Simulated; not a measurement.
# The cost of calculations on CH2GaSi

CH2GaSi (SMILES [SiH]=[CH][Ga]) has 5 atoms, and is taken here as neutral and with spin multiplicity 2. A run at the r²SCAN-D4/def2-SVP level (74 basis functions) needed 6.0 s, on 1 thread of an Arm Neoverse V2.

Neighbour distances: Ga–C 2.10 Å, Si–C 1.81 Å, Si–H 1.50 Å, C–H 1.10 Å. Single points, computed with an electronic-structure code. Settings: unrestricted. Hardware for each run: 1 thread of an Arm Neoverse V2.

| Method | Basis | Energy (hartree) | Wall time | Notes |
| --- | --- | --- | --- | --- |
| r²SCAN-D4 | def2-SVP (74 functions) | −2253.10248 | 6.0 s | no search from other starts |
| HF | STO-3G (34 functions) | −2225.01617 | 9.0 s |  |

No ratio is drawn from the two times, since the runs differ in settings. ⟨S²⟩ of the unrestricted determinant reaches 2.02, against 0.75 for a pure spin state.

The r²SCAN-D4/def2-SVP run was launched with `dft run input.yaml --threads 1 --pin off --max-ram 2610MiB --events-out events.jsonl --progress --plain --runs-dir runs`.

Each time is the wall time of a single run on a shared host, where other jobs can slow it. The times of the program are those of a development build of December 2026. Unless noted, its times include a search for a lower state from other starts. Results belong to these settings; their convergence is not shown here.
